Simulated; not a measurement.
# Timings for CH3InSe: r²SCAN, CCSD(T) and more

CH3InSe (SMILES C[Se][In]) has 6 atoms, and is taken here as neutral and with spin multiplicity 1. A run at the CCSD(T)/def2-TZVP level (147 basis functions) finished in 69 s, on 1 thread of an Arm Neoverse V2. Every run below took under five minutes.

Neighbour distances: In–Se 2.63 Å, C–Se 1.97 Å, C–H 1.10 Å. Single points, computed with an electronic-structure code. Settings: core potential. Each run used 1 thread of an Arm Neoverse V2.
- PBE0 (def2-TZVPD, 177 functions; also forces): 9.6 s; energy −2631.33095 hartree, HOMO–LUMO gap 4.12 eV, dipole 2.44 D
- CCSD(T) (def2-TZVP, 147 functions; 14 frozen orbitals): 69 s; energy −2629.48192 hartree, correlation energy −0.74868 hartree

No ratio is drawn from the two times, since the runs differ in settings.

Another geometry was used too. Neighbour distances: In–Se 2.70 Å, C–Se 1.98 Å, C–H 1.08 to 1.09 Å. Single point, run with an electronic-structure code. Settings: def2-SVP (87 functions); no search from other starts; core potential. r²SCAN-D4 took 2.3 s on 1 thread of an Arm Neoverse V2. Result: energy −2631.35605 hartree.

The CCSD(T)/def2-TZVP run was launched with `dft run input.yaml --threads 1 --pin off --max-ram 2610MiB --events-out events.jsonl --progress --plain --runs-dir runs`.

Each time is the wall time of a single run on a shared host, where other jobs can slow it. The times of the program are those of a development build of December 2026. Unless noted, its times include a search for a lower state from other starts. The results hold for the settings shown, and need not be converged.
